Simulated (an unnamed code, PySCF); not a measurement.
C3H6GeO3 at 4 levels of theory: results, times and hardware

C3H6GeO3 (SMILES C[C](=O)[GeH2][C](=O)O) has 13 atoms, and is taken here as neutral and with spin multiplicity 1. A run at the CCSD(T)/def2-SVP level (146 basis functions) took 54 s in the unnamed code, on 4 threads of an Arm Neoverse V1.

Neighbour distances include: Ge–C 2.00 to 2.01 Å, C–O 1.20 to 1.34 Å, C–C 1.50 Å, Ge–H 1.53 to 1.54 Å. Single points, computed with the unnamed code. Hardware for each run: 4 threads of an Arm Neoverse V1.

Method   Basis                       Energy (hartree)  Correlation energy (hartree)  Wall time  Notes
MP2      def2-TZVPP (318 functions)  −2418.62471       −1.43493                      12 s       15 frozen orbitals
CCSD(T)  def2-SVP (146 functions)    −2417.76227       −1.24597                      54 s       15 frozen orbitals

No cost ratio is given, since the runs differ in settings.

Another geometry was used too. Neighbour distances include: Ge–C 1.99 to 2.02 Å, C–O 1.20 to 1.33 Å, C–C 1.49 Å, Ge–H 1.50 to 1.51 Å. TDDFT calculation with polarisability, run with PySCF 2.14.0 (with in-house routines). Settings: def2-SVPD (215 functions); density fitting; PBE0 (6 singlets and 2 triplets). Result: lowest singlet excitation 3.69 eV, HOMO–LUMO gap 5.71 eV.

Another geometry was used too. Neighbour distances include: Ge–C 1.99 to 2.03 Å, C–O 1.20 to 1.34 Å, C–C 1.49 Å, Ge–H 1.50 to 1.51 Å. Single point, run with the unnamed code. Settings: def2-SVP (146 functions); no search from other starts. r²SCAN-D4 took 2.4 s on 4 threads of an Arm Neoverse V1. Result: energy −2419.89497 hartree.

The CCSD(T)/def2-SVP run was launched with:
    dft run input.yaml --threads 4 --pin off --max-ram 7830MiB --events-out events.jsonl --progress --plain --runs-dir runs

Each time is the wall time of a single run on a host shared with other jobs, which makes it rough. The times of the unnamed code are those of a development build of December 2026. Unless noted, its times include a search for a lower state from other starts. Results belong to these settings; their convergence is not shown here.
